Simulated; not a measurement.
# What r²SCAN and CCSD(T) cost for C3H4N2O3S

C3H4N2O3S (SMILES O=S(=O)(O)c1c[nH]cn1) has 13 atoms, and is taken here as neutral and with spin multiplicity 1. A run at the CCSD(T)/def2-SVP level (150 basis functions) took 63 s, on 4 threads of an Arm Neoverse V1. Every run below took under five minutes.

Neighbour distances include: S–O 1.47 to 1.66 Å, C–S 1.77 Å, C–N 1.32 to 1.38 Å, C–C 1.39 Å. Single points, run with an electronic-structure code. Each one ran with 4 threads of an Arm Neoverse V1.
- PBE0 (def2-SVPD, 228 functions; also forces): 9.3 s; energy −848.97705 hartree, HOMO–LUMO gap 7.11 eV, dipole 7.22 D
- MP2 (def2-TZVPP, 346 functions; 13 frozen orbitals): 13 s; energy −848.87095 hartree, correlation energy −1.78068 hartree
- CCSD(T) (def2-SVP, 150 functions; 13 frozen orbitals): 63 s; energy −847.85094 hartree, correlation energy −1.49702 hartree

No ratio to PBE0/def2-SVPD is drawn for MP2/def2-TZVPP or CCSD(T)/def2-SVP, since the runs differ in settings.

Another geometry was used too. Neighbour distances include: S–O 1.42 to 1.60 Å, C–S 1.77 Å, C–N 1.30 to 1.36 Å, C–C 1.37 Å. Single point, computed with an electronic-structure code. Settings: def2-SVP (150 functions); no search from other starts. r²SCAN-D4 took 2.7 s on 4 threads of an Arm Neoverse V1. Result: energy −849.30292 hartree.

The CCSD(T)/def2-SVP run was launched with `dft run input.yaml --threads 4 --pin off --max-ram 7830MiB --events-out events.jsonl --progress --plain --runs-dir runs`.

Times are wall-clock times, each measured once on a host shared with other jobs, which makes it rough. The program was a development build of December 2026, and later builds may differ in speed. Unless noted, its times include a search for a lower state from other starts. Results belong to these settings; their convergence is not shown here.
